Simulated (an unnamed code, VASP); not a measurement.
# Ga13Al3As16: results and run times by method

The system is a periodic cell of composition Ga13Al3As16. A run at the HSE06 level (64 atoms, 1×1×1 k mesh) took 29 s in the unnamed code, on one NVIDIA GB200 GPU and 8 threads of an Arm Neoverse V2.

Cell: 64 atoms, space group P1, edges of 11.327 Å, angles of 90°, 22.71 Å³ per atom. Single point with forces, populations and analysis of states, computed with the unnamed code. Settings: plane waves to 420 eV with PAW; a 1×1×1 k mesh; no spin polarisation. HSE06 took 29 s on one NVIDIA GB200 GPU and 8 threads of an Arm Neoverse V2. Result: gap 1.68 eV, largest force 0.078 eV/Å.

The cell is the same as above. Single point with forces and stress, computed with VASP 6.6.1. Settings: plane waves to 500 eV with PAW (Al, As, Ga_d); a 1×1×1 shifted k mesh; no spin polarisation; symmetry off. PBEsol result: gap 1.42 eV, pressure 0.2 GPa, largest force 0.021 eV/Å.

The HSE06 run was launched with `dft run in.yaml --threads 8 --pin off --max-ram 118750MiB --runs-dir r --events-out ev --progress --plain --backend cuda --devices 0, --max-vram 170GiB`.

Each time is the wall time of a single run on a host shared with other jobs, which makes it rough. Other jobs may have used the GPU too. The unnamed code was a development build of December 2026, and later builds may differ in speed. Gaps are read on the k mesh, which can miss the band edges. The results hold for the settings shown, and need not be converged.
